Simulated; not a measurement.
# What r²SCAN and CCSD(T) cost for C4H3FS2

C4H3FS2 (SMILES Fc1csc(S)c1) has 10 atoms, and is taken here as neutral and with spin multiplicity 1. A run at the CCSD(T)/def2-SVP level (121 basis functions) took 16 s, on 2 threads of an Intel Xeon at 2.7 GHz.

Neighbour distances include: C–S 1.73 to 1.77 Å, C–F 1.33 Å, C–C 1.37 to 1.42 Å, S–H 1.36 Å. Single points, computed with an electronic-structure code. Hardware for each run: 2 threads of an Intel Xeon at 2.7 GHz.
- PBE0 (def2-SVPD, 181 functions; also forces): 6.0 s; energy −1049.46683 hartree, HOMO–LUMO gap 5.79 eV, dipole 1.02 D
- MP2 (def2-TZVPP, 281 functions; 15 frozen orbitals): 11 s; energy −1049.03031 hartree, correlation energy −1.22373 hartree
- CCSD(T) (def2-SVP, 121 functions; 15 frozen orbitals): 16 s; energy −1048.27387 hartree, correlation energy −1.04427 hartree

No ratio to PBE0/def2-SVPD is drawn for MP2/def2-TZVPP or CCSD(T)/def2-SVP, since the runs differ in settings.

Another geometry was used too. Neighbour distances include: C–S 1.72 to 1.75 Å, C–F 1.34 Å, C–C 1.36 to 1.41 Å, S–H 1.33 Å. Single point, computed with an electronic-structure code. Settings: def2-SVP (121 functions); no search from other starts. r²SCAN-D4 took 2.0 s on 2 threads of an Intel Xeon at 2.7 GHz. Result: energy −1049.80988 hartree, HOMO–LUMO gap 4.15 eV.

The CCSD(T)/def2-SVP run was launched with `dft run input.yaml --threads 2 --pin off --max-ram 5220MiB --events-out events.jsonl --progress --plain --runs-dir runs`.

Times are wall-clock times, each measured once on a host shared with other jobs, which makes it rough. The times of the program are those of a development build of December 2026. Unless noted, its times include a search for a lower state from other starts. Results belong to these settings; their convergence is not shown here.
